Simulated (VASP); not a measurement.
# How long does r²SCAN take for Mg6O6F?

The system is a supercell of composition Mg6O6F with a charge of −1 per cell. A run at the r²SCAN level (13 atoms, 4×4×4 k mesh) finished in 11 min in VASP, with 1 MPI rank on an Intel Xeon.

Cell: 13 atoms, edges of 5.634 Å, angles of 90°, 13.75 Å³ per atom. Single points with forces, stress and fields on a grid, computed with VASP 6.6.1. Settings: a 4×4×4 k mesh; no spin polarisation. Each one ran with 1 MPI rank on an Intel Xeon.

| Method | Basis | Largest force (eV/Å) | Wall time |
| --- | --- | --- | --- |
| PBE | PAW (F, Mg, O), 520 eV | 1.797 | 2.8 min |
| r²SCAN | PAW (F, Mg, O), 580 eV | 1.848 | 11 min |

No cost ratio is given, since the runs differ in settings. The forces show that the atoms are well away from equilibrium. The time of r²SCAN includes a first step with PBE, which took 4.0 min.

Each step of the r²SCAN run was launched with `mpirun -np 1 vasp_std > vasp.out`.

Times are wall-clock times, each measured once on a shared host, where other jobs can slow it. The results hold for the settings shown, and need not be converged.
